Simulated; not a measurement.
# GeNH4O: results and run times by method

GeNH4O has 7 atoms, and is taken here with a charge of −1 and with spin multiplicity 1. A run at the PBE0/def2-TZVPD level (167 basis functions) needed 1.9 s, on 1 thread of an Intel Xeon 6975P-C (Granite Rapids). Every run below took under a minute.

Neighbour distances at the start include: Ge–O 1.61 Å, Ge–N 1.89 Å, Ge–H 1.60 Å, O–H 0.99 Å. Geometry optimisation, computed with an electronic-structure code. Settings: def2-SVP (80 functions). B3LYP-D4 took 31 s on 1 thread of an Intel Xeon 6975P-C (Granite Rapids). Result: energy −2209.10513 hartree.

Another geometry was used too. Neighbour distances include: Ge–O 1.81 Å, Ge–N 1.85 Å, Ge–H 1.58 Å, O–H 0.97 Å. Single point, run with an electronic-structure code. Settings: def2-TZVPD (167 functions); no search from other starts. PBE0 took 1.9 s on 1 thread of an Intel Xeon 6975P-C (Granite Rapids). Result: energy −2209.06302 hartree.

The PBE0/def2-TZVPD run was launched with `dft run input.yaml --threads 1 --pin off --max-ram 2610MiB --events-out events.jsonl --progress --plain --runs-dir runs`.

Times are wall-clock times, each measured once on a host shared with other jobs, which makes it rough. The program was a development build of December 2026, and later builds may differ in speed. Unless noted, its times include a search for a lower state from other starts. Results belong to these settings; their convergence is not shown here.
